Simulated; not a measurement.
# Timings for La15CoO24: PBE, r²SCAN and more

The system is a supercell of composition La15CoO24 with a charge of +1 per cell. A run at the r²SCAN level (40 atoms, 1×1×1 shifted k mesh) took 80 s, on 8 threads of an Intel Xeon 6975P-C (Granite Rapids).

Cell: 40 atoms, edges of 7.881, 7.881 and 12.376 Å, angles of 90°, 90° and 120°, 16.64 Å³ per atom. Single points with forces, computed with an electronic-structure code. Settings: a 1×1×1 shifted k mesh; spin-polarised; total moment held. Each run used 8 threads of an Intel Xeon 6975P-C (Granite Rapids).
- LDA (plane waves to 420 eV with PAW (an earlier set)): 11 s; gap 0.33 eV, largest force 0.498 eV/Å, net moment 1.00 μB
- PBE (plane waves to 550 eV with PAW (an earlier set)): 19 s; gap 0.59 eV, largest force 0.017 eV/Å, net moment 1.00 μB
- r²SCAN (plane waves to 500 eV with PAW (an earlier set)): 80 s; gap 1.17 eV, net moment 1.00 μB

No ratio to PBE is drawn for r²SCAN, since the runs differ in settings.

The r²SCAN run was launched with `dft run input.yaml --threads 8 --pin off --max-ram 19783MiB --backend cpu --events-out ev --progress --plain --runs-dir out`.

Each time is the wall time of a single run on a host shared with other jobs, which makes it rough. The program was a development build of December 2026, and later builds may differ in speed. With spin, its times can include a search for a lower state. Gaps lie between the cell's highest filled and lowest empty level on the k mesh. The 1×1×1 mesh is coarse, and a denser one would cost more. Some runs may not have reached the lowest state. The results hold for the settings shown, and need not be converged.
